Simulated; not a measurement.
Ta at 3 levels of theory: results, times and hardware

The system is a periodic cell of composition Ta. A relaxation of cell and atoms at the r²SCAN level (30 atoms, 4×4×8 k mesh) finished in 33 min, on 8 threads of an Intel Xeon at 2.5 GHz (Skylake/Cascade Lake).

Starting cell: 30 atoms, space group P4_2/mnm, edges of 10.245, 10.245 and 5.336 Å, angles of 90°, 18.67 Å³ per atom. Relaxations of cell and atoms, computed with an electronic-structure code. Settings: a 4×4×8 k mesh; no spin polarisation. Each one ran with 8 threads of an Intel Xeon at 2.5 GHz (Skylake/Cascade Lake).

Method      Basis        Relaxed volume (Å³/atom)  Gap (eV)  Wall time  Notes
PBE-D3(BJ)  PAW, 420 eV  18.14                     none      16 min
PBEsol      PAW, 420 eV  18.07                     none      18 min
r²SCAN      PAW, 500 eV  18.44                     none      33 min     also fields on a grid

No ratio to PBE-D3(BJ) is drawn for r²SCAN, since the runs differ in settings.

The r²SCAN run was launched with:
    dft run input.yaml --threads 8 --pin off --max-ram 22528MiB --backend cpu --events-out ev --progress --plain --runs-dir out

Times are wall-clock times, each measured once on a shared host, where other jobs can slow it. The times of the program are those of a development build of December 2026. Results belong to these settings; their convergence is not shown here.
